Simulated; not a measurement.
# What PBE and CCSDT(Q) cost for BN

BN has 2 atoms, and is taken here with a charge of −1 and with spin multiplicity 6, which need not be its ground state. A run at the CCSDT(Q)/aug-cc-pVDZ level (46 basis functions) finished in 1.7 min, on 1 thread of an AMD EPYC. Every run below took under five minutes.

Neighbour distances: B–N 1.41 Å. Single points, computed with an electronic-structure code. Settings: aug-cc-pVDZ (46 functions); unrestricted. Hardware for each run: 1 thread of an AMD EPYC.

| Method | Energy (hartree) | Correlation energy (hartree) | Wall time | Notes |
| --- | --- | --- | --- | --- |
| BLYP | −79.24524 | – | 8.5 s |  |
| PBE | −79.16940 | – | 8.5 s |  |
| r²SCAN | −79.23852 | – | 20 s |  |
| HF | −78.89272 | – | 4.4 s |  |
| B3LYP | −79.27212 | – | 10 s |  |
| PBE0 | −79.17877 | – | 2.7 s |  |
| ωB97M-V | −79.23829 | – | 8.0 s |  |
| B2PLYP | −79.18732 | – | 8.6 s | 2 frozen orbitals |
| RPA@PBE | −79.16738 | −0.29236 | 19 s | 2 frozen orbitals |
| CCSD(T) | −79.06293 | −0.17021 | 30 s | 2 frozen orbitals |
| BCCD(T) | −79.06289 | −0.17016 | 43 s | 2 frozen orbitals |
| CCSDT(Q) | −79.06447 | −0.17175 | 1.7 min | 2 frozen orbitals |

No ratio to PBE is drawn for the higher levels, because of searches for a lower state. The highest filled level lies above zero in at least one run, where the extra charge is then held only by the finite basis. CCSDT(Q) lies 1.54 millihartree below CCSD(T). A busy host probably lengthened several of these runs.

The CCSDT(Q) run was launched with `dft run in.yaml --threads 1 --pin off --events-out ev --progress --plain --max-ram 2393MiB`.

Each time is the wall time of a single run on a shared host, where other jobs can slow it. The program was a development build of December 2026, and later builds may differ in speed. Unless noted, its times include a search for a lower state from other starts. The results hold for the settings shown, and need not be converged.
